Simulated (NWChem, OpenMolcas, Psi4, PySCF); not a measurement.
# The cost of calculations on C5H10

C5H10 (SMILES C=CCCC) has 15 atoms, and is taken here as neutral and with spin multiplicity 1. A run at the CCSD(T)/6-31G* level (90 basis functions) finished in 2.2 min in Psi4, on 1 thread of an AMD EPYC 7571.

Neighbour distances: C–C 1.33 to 1.53 Å, C–H 1.08 to 1.10 Å. Single points, computed with Psi4 1.11. Settings: 6-31G* (90 functions).

| Method | Energy (hartree) | Correlation energy (hartree) | HOMO–LUMO gap (eV) | Dipole (D) | Wall time | Hardware | Notes |
| --- | --- | --- | --- | --- | --- | --- | --- |
| PBE | −196.23546 | – | 5.77 | 0.36 | 49 s | 1 thread, Intel Xeon Platinum 8375C (Ice Lake) | also forces |
| r²SCAN | −196.38838 | – | 6.20 | 0.36 | 55 s | 1 thread, AMD EPYC 9R45 (Zen 5) | also forces |
| HF | −195.13875 | – | 14.69 | 0.30 | 2.6 s | 1 thread, Intel Xeon 6975P-C (Granite Rapids) |  |
| B3LYP | −196.53036 | – | 7.56 | 0.33 | 22 s | 1 thread, AMD EPYC 9R45 (Zen 5) | also forces |
| HSE06 | −196.29398 | – | 7.23 | 0.33 | 41 s | 1 thread, AMD EPYC 9R45 (Zen 5) |  |
| PBE0 | −196.27789 | – | 8.03 | 0.34 | 19 s | 1 thread, AMD EPYC 9R45 (Zen 5) |  |
| DSD-PBEP86 | −196.03458 | – | – | – | 41 s | 1 thread, Intel Xeon Platinum 8259CL (Cascade Lake) | 5 frozen orbitals; density fitting for correlation |
| MP2 | −195.78022 | −0.64147 | – | – | 4.8 s | 1 thread, Intel Xeon 6975P-C (Granite Rapids) | 5 frozen orbitals |
| MP3 | −195.83011 | −0.69137 | – | – | 12 s | 1 thread, Intel Xeon Platinum 8259CL (Cascade Lake) | 5 frozen orbitals |
| CCSD | −195.84239 | −0.70365 | – | – | 18 s | 1 thread, AMD EPYC 9R45 (Zen 5) | 5 frozen orbitals |
| CCSD(T) | −195.86417 | −0.72543 | – | – | 2.2 min | 1 thread, AMD EPYC 7571 | 5 frozen orbitals |

No ratio to PBE is drawn for the higher levels, since the runs differ in hardware and settings. MP2 gives 88 % of the correlation energy of CCSD(T).

Another geometry was used too. Neighbour distances: C–C 1.33 to 1.53 Å, C–H 1.09 to 1.11 Å. NMR calculations, computed with PySCF 2.14.0 (with in-house routines). Settings: pcSseg-1 (135 functions); density fitting. Each one ran with 1 thread of an Intel Xeon Platinum 8488C (Sapphire Rapids).

| Method | Mean C shielding (ppm) | Mean H shielding (ppm) | HOMO–LUMO gap (eV) |
| --- | --- | --- | --- |
| PBE | 108.6 | 28.59 | 5.61 |
| PBE0 | 113.3 | 28.69 | 7.80 |

Neighbour distances: C–C 1.33 to 1.53 Å, C–H 1.08 to 1.10 Å. Single points, computed with NWChem 7.3.0. Settings: 6-31G* (90 functions).

| Method | Energy (hartree) | Correlation energy (hartree) | HOMO–LUMO gap (eV) | Dipole (D) | Hardware | Notes |
| --- | --- | --- | --- | --- | --- | --- |
| PBE | −196.23546 | – | 5.77 | 0.36 | 1 thread, AMD EPYC 7571 | also forces |
| r²SCAN | −196.38835 | – | 6.20 | 0.36 | 1 thread, Intel Xeon 6975P-C (Granite Rapids) | also forces |
| HF | −195.13875 | – | 14.69 | 0.30 | 1 thread, Intel Xeon 6975P-C (Granite Rapids) | also forces |
| PBE0 | −196.27789 | – | 8.03 | 0.34 | 1 thread, Intel Xeon 6975P-C (Granite Rapids) | also forces |
| B2PLYP | −196.26419 | – | – | – | 1 thread, Intel Xeon Platinum 8488C (Sapphire Rapids) | 5 frozen orbitals |
| MP2 | −195.78022 | −0.64147 | – | – | 1 thread, Intel Xeon 6975P-C (Granite Rapids) | 5 frozen orbitals; also forces |
| CCSD(T) | −195.86417 | −0.72543 | – | – | 1 thread, AMD EPYC 7571 | 5 frozen orbitals |

MP2 gives 88 % of the correlation energy of CCSD(T).

The geometry is the same as just above. Single points, run with OpenMolcas 26.06. Settings: 6-31G* (90 functions). Hardware for each run: 1 thread of an Arm Neoverse V1.

| Method | Energy (hartree) | Correlation energy (hartree) | HOMO–LUMO gap (eV) | Dipole (D) | Notes |
| --- | --- | --- | --- | --- | --- |
| PBE | −196.23546 | – | 5.77 | 0.36 | also forces |
| r²SCAN | −196.38836 | – | 6.20 | 0.36 | also forces |
| HF | −195.13875 | – | 14.69 | 0.30 | also forces |
| B3LYP | −196.53036 | – | 7.56 | 0.33 | also forces |
| B2PLYP | −196.26419 | – | – | – | 5 frozen orbitals |
| MP2 | −195.78022 | −0.64147 | – | – | 5 frozen orbitals |

The CCSD(T)/6-31G* (Psi4) run was launched with `psi4 c5h10.dat c5h10.out -n 1`.

Times are wall-clock times, each measured once on a host shared with other jobs, which makes it rough. Results belong to these settings; their convergence is not shown here.
